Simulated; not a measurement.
# Timings for CrNF3: PBE, PBE0 and more

CrNF3 has 5 atoms, and is taken here as neutral and with spin multiplicity 3, which need not be its ground state. A run at the PBE0-D4/def2-TZVP level (169 basis functions) finished in 13 s, on 4 threads of an Arm Neoverse V2. Every run below took under a minute.

Neighbour distances: Cr–F 1.69 Å, Cr–N 1.48 Å. Single points, computed with an electronic-structure code. Settings: def2-TZVP (169 functions); unrestricted; no search from other starts. Hardware for each run: 4 threads of an Arm Neoverse V2.

| Method | Energy (hartree) | Wall time | Notes |
| --- | --- | --- | --- |
| PBE-D4 | −1398.36240 | 6.0 s | started from an earlier run |
| r²SCAN-D4 | −1398.73947 | 15 s | started from an earlier run |
| PBE0-D4 | −1398.30510 | 13 s |  |

No ratio to PBE-D4 is drawn for r²SCAN-D4 or PBE0-D4, because of different settings or a start from an earlier run.

The PBE0-D4 run was launched with `dft run in.yaml --threads 4 --pin off --events-out ev --progress --plain --max-ram 3916MiB`.

Times are wall-clock times, each measured once on a host shared with other jobs, which makes it rough. The times of the program are those of a development build of December 2026. The results hold for the settings shown, and need not be converged.
